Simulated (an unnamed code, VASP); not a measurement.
How long does G₀W₀@PBE take for InGaP2?

The system is a crystal of composition InGaP2. A run at the G₀W₀@PBE level (4 atoms, 4×4×4 k mesh) took 51 s in the unnamed code, on one NVIDIA H100 GPU and 2 threads of an AMD EPYC 7R13 (Zen 3).

Cell: 4 atoms, space group P-4m2, edges of 4.004, 4.004 and 5.713 Å, angles of 90°, 22.90 Å³ per atom. Single points, computed with the unnamed code. Settings: no spin polarisation.

Method      Basis        k mesh  Gap (eV)  Pressure (GPa)  Largest force (eV/Å)  Wall time  Hardware                                            Notes
PBE         PAW, 420 eV  6×6×4   0.92      2.0             0.010                 4.8 s      2 threads, Arm Neoverse V1                          also forces, stress and bands on a path
r²SCAN      PAW, 500 eV  6×6×4   1.36      0.0             0.000                 11 s       2 threads, Arm Neoverse V1                          also forces, stress and bands on a path
HSE06       PAW, 420 eV  4×4×4   1.78      0.2             0.056                 49 s       4 threads, Arm Neoverse V1                          also forces, stress, bands on a path and fields on a grid
PBE0        PAW, 420 eV  4×4×4   2.42      0.0             0.060                 85 s       2 threads, Arm Neoverse V1                          also forces, stress and bands on a path
G₀W₀@HSE06  PAW, 420 eV  4×4×4   1.98      –               –                     77 s       1 × NVIDIA H100 + 2 threads, AMD EPYC 7R13 (Zen 3)  502 empty bands; screening to 180 eV; contour deformation
G₀W₀@PBE    PAW, 420 eV  4×4×4   1.49      –               –                     51 s       1 × NVIDIA H100 + 2 threads, AMD EPYC 7R13 (Zen 3)  974 empty bands; screening to 260 eV; contour deformation
G₀W₀@PBE0   PAW, 420 eV  4×4×4   2.15      –               –                     44 s       1 × NVIDIA H100 + 2 threads, AMD EPYC 7R13 (Zen 3)  502 empty bands; screening to 180 eV; contour deformation

No ratio to PBE is drawn for the higher levels, since the runs differ in hardware or settings. The 1.98 eV of G₀W₀@HSE06 is a quasiparticle gap; its starting point has 1.78 eV.

The cell is the same as above. Single points, computed with VASP 6.6.1. Settings: a 4×4×2 k mesh; no spin polarisation. Each one ran with 1 MPI rank on an Intel Xeon.

Method    Basis                                 Gap (eV)  Pressure (GPa)  Largest force (eV/Å)  Notes
PBE       PAW (Ga_d, In_d, P), 500 eV           0.91      2.0             0.016                 also forces, stress and fields on a grid
r²SCAN    PAW (Ga_d, In_d, P), 550 eV           1.35      −0.1            0.018                 also forces, stress and fields on a grid
HSE06     PAW (Ga_d, In_d, P), 400 eV           1.78      −0.1            0.043                 also forces and stress
G₀W₀@PBE  PAW (Ga_d_GW, In_d_GW, P_GW), 500 eV  1.58      –               –                     362 bands; screening to 140 eV; PRECFOCK = Fast

The 1.58 eV of G₀W₀@PBE is a quasiparticle gap; its starting point has 0.91 eV.

Starting cell: 4 atoms, space group P-4m2, edges of 4.020, 4.020 and 5.733 Å, angles of 90°, 23.16 Å³ per atom. Relaxation of cell and atoms, run with the unnamed code. Further output: fields on a grid. Settings: plane waves to 500 eV with PAW; an 8×8×6 k mesh; no spin polarisation. r²SCAN took 2.1 min on 1 thread of an Arm Neoverse V2. Result: relaxed volume 22.90 Å³/atom, gap 1.36 eV.

The r²SCAN (unnamed code, relaxation) run was launched with:
    dft run input.yaml --threads 1 --pin off --max-ram 2560MiB --backend cpu --events-out ev --progress --plain --runs-dir out

Each time is the wall time of a single run on a host shared with other jobs, which makes it rough. Other jobs may have used the GPU too. The unnamed code was a development build of December 2026, and later builds may differ in speed. Gaps are read on the k mesh, which can miss the band edges. The results hold for the settings shown, and need not be converged.
